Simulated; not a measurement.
# How long does CCSD(T) take for CH3SSn?

CH3SSn (SMILES [CH2]1[S][SnH-]1) has 6 atoms, and is taken here with a charge of −1 and with spin multiplicity 1. A run at the CCSD(T)/def2-SVPD level (103 basis functions) needed 8.7 s, on 2 threads of an Arm Neoverse V1. Every run below took under ten seconds.

Neighbour distances include: Sn–S 2.57 Å, Sn–C 2.25 Å, C–S 1.83 Å, Sn–H 1.82 Å. Single points, run with an electronic-structure code. Settings: core potential. Each run used 2 threads of an Arm Neoverse V1.
- PBE0 (def2-TZVPD, 166 functions; also forces): 4.2 s; energy −652.29593 hartree, HOMO–LUMO gap 4.37 eV
- MP2 (def2-TZVPPD, 195 functions; 10 frozen orbitals): 5.1 s; energy −651.23044 hartree, correlation energy −0.69302 hartree
- CCSD(T) (def2-SVPD, 103 functions; 10 frozen orbitals): 8.7 s; energy −650.82346 hartree, correlation energy −0.46958 hartree

No ratio to PBE0/def2-TZVPD is drawn for MP2/def2-TZVPPD or CCSD(T)/def2-SVPD, since the runs differ in settings.

Another geometry was used too. Neighbour distances include: Sn–S 2.48 Å, Sn–C 2.22 Å, C–S 1.81 Å, Sn–H 1.85 Å. Single point, run with an electronic-structure code. Settings: def2-SVPD (103 functions); no search from other starts; core potential. r²SCAN-D4 took 1.6 s on 2 threads of an Arm Neoverse V1. Result: energy −652.32360 hartree.

The CCSD(T)/def2-SVPD run was launched with `dft run input.yaml --threads 2 --pin off --max-ram 4350MiB --events-out events.jsonl --progress --plain --runs-dir runs`.

Times are wall-clock times, each measured once on a host shared with other jobs, which makes it rough. The times of the program are those of a development build of December 2026. Unless noted, its times include a search for a lower state from other starts. The results hold for the settings shown, and need not be converged.
